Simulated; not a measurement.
# Li8SrNb7O23: results and run times by method

The system is a supercell of composition Li8SrNb7O23 with a charge of +1 per cell. A run at the HSE06 level (39 atoms, 1×1×1 shifted k mesh) finished in 34 s, on 8 threads of an Arm Neoverse V2, building on an earlier run. Every run below took under a minute.

Cell: 39 atoms, edges of 5.550, 11.101 and 11.101 Å, angles of 55.7°, 11.18 Å³ per atom. Single points with forces, computed with an electronic-structure code. Settings: a 1×1×1 shifted k mesh; no spin polarisation. Each one ran with 8 threads of an Arm Neoverse V2.

| Method | Basis | Gap (eV) | Largest force (eV/Å) | Wall time | Notes |
| --- | --- | --- | --- | --- | --- |
| PBE | PAW (an earlier set), 550 eV | 2.96 | 0.027 | 4.4 s |  |
| r²SCAN | PAW (an earlier set), 500 eV | 3.36 | 0.365 | 6.0 s |  |
| HSE06 | PAW (an earlier set), 420 eV | 4.55 | 0.967 | 34 s | started from an earlier run; also populations and analysis of states |

No ratio to PBE is drawn for r²SCAN or HSE06, since the runs differ in settings.

The HSE06 run was launched with `dft run input.yaml --threads 8 --pin off --max-ram 18841MiB --backend cpu --events-out ev --progress --plain --runs-dir out`.

Times are wall-clock times, each measured once on a shared host, where other jobs can slow it. The program was a development build of December 2026, and later builds may differ in speed. Gaps lie between the cell's highest filled and lowest empty level on the k mesh. The 1×1×1 mesh is coarse, and a denser one would cost more. The results hold for the settings shown, and need not be converged.
